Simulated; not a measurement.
How long does r²SCAN take for IrPt6Ge?

The system is a crystal of composition IrPt6Ge. A run at the r²SCAN level (8 atoms, 8×8×8 k mesh) took 41 s, on 1 thread of an Arm Neoverse V1. Every run below took under a minute.

Cell: 8 atoms, space group Fm-3m, edges of 5.594 Å, angles of 60°, 15.47 Å³ per atom. Single points with forces and stress, run with an electronic-structure code. Settings: no spin polarisation. Each one ran with 1 thread of an Arm Neoverse V1.

Method  Basis        k mesh  Gap (eV)  Pressure (GPa)  Wall time
PBE     PAW, 420 eV  6×6×6   none      0.3             9.8 s
r²SCAN  PAW, 500 eV  8×8×8   none      −5.9            41 s

No ratio is drawn from the two times, since the runs differ in settings.

The r²SCAN run was launched with:
    dft run input.yaml --threads 1 --pin off --max-ram 2560MiB --backend cpu --events-out ev --progress --plain --runs-dir out

Times are wall-clock times, each measured once on a shared host, where other jobs can slow it. The program was a development build of December 2026, and later builds may differ in speed. The results hold for the settings shown, and need not be converged.
